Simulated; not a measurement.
# The cost of calculations on C2H3CaP

C2H3CaP has 7 atoms, and is taken here as neutral and with spin multiplicity 1. A run at the r²SCAN-D4/def2-SVP level (85 basis functions) took 2.0 s, on 2 threads of an Arm Neoverse V1. Every run below took under ten seconds.

Neighbour distances include: Ca–P 2.60 Å, Ca–C 2.98 Å, C–P 1.71 to 1.89 Å, C–C 1.45 Å. Single points, computed with an electronic-structure code. Each run used 2 threads of an Arm Neoverse V1.

| Method | Basis | Energy (hartree) | Wall time | Notes |
| --- | --- | --- | --- | --- |
| r²SCAN-D4 | def2-SVP (85 functions) | −1096.48349 | 2.0 s | no search from other starts |
| HF | STO-3G (35 functions) | −1083.27995 | 0.16 s |  |

No cost ratio is given, since the runs differ in settings.

The r²SCAN-D4/def2-SVP run was launched with `dft run input.yaml --threads 2 --pin off --max-ram 4350MiB --events-out events.jsonl --progress --plain --runs-dir runs`.

Times are wall-clock times, each measured once on a shared host, where other jobs can slow it. The times of the program are those of a development build of December 2026. Unless noted, its times include a search for a lower state from other starts. The results hold for the settings shown, and need not be converged.
